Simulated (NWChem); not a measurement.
# Timings for BNH4Cl2: HF, MP2 and more

BNH4Cl2 (SMILES [NH3+][BH-](Cl)Cl) has 8 atoms, and is taken here as neutral and with spin multiplicity 1. A run at the MP2/6-31G* level (72 basis functions) finished in 44 s in NWChem, on 1 thread of an Intel Xeon Platinum 8259CL (Cascade Lake). Every run below took under a minute.

Neighbour distances: B–Cl 1.83 Å, B–N 1.64 Å, N–H 1.02 Å, B–H 1.18 Å. Single points with forces, run with NWChem 7.3.0. Each one ran with 1 thread of an Intel Xeon Platinum 8259CL (Cascade Lake).
- HF (3-21G, 52 functions): 4.2 s; energy −995.71751 hartree, HOMO–LUMO gap 16.19 eV, dipole 7.50 D
- B3LYP (6-31G*, 76 functions; Cartesian functions): 45 s; energy −1002.51185 hartree, HOMO–LUMO gap 7.94 eV, dipole 6.45 D
- MP2 (6-31G*, 72 functions; 12 frozen orbitals): 44 s; energy −1001.03692 hartree, correlation energy −0.51226 hartree

No ratio to HF/3-21G is drawn for B3LYP/6-31G* or MP2/6-31G*, since the runs differ in settings.

The MP2/6-31G* run was launched with `python run.py`.

Times are wall-clock times, each measured once on a host shared with other jobs, which makes it rough. Results belong to these settings; their convergence is not shown here.
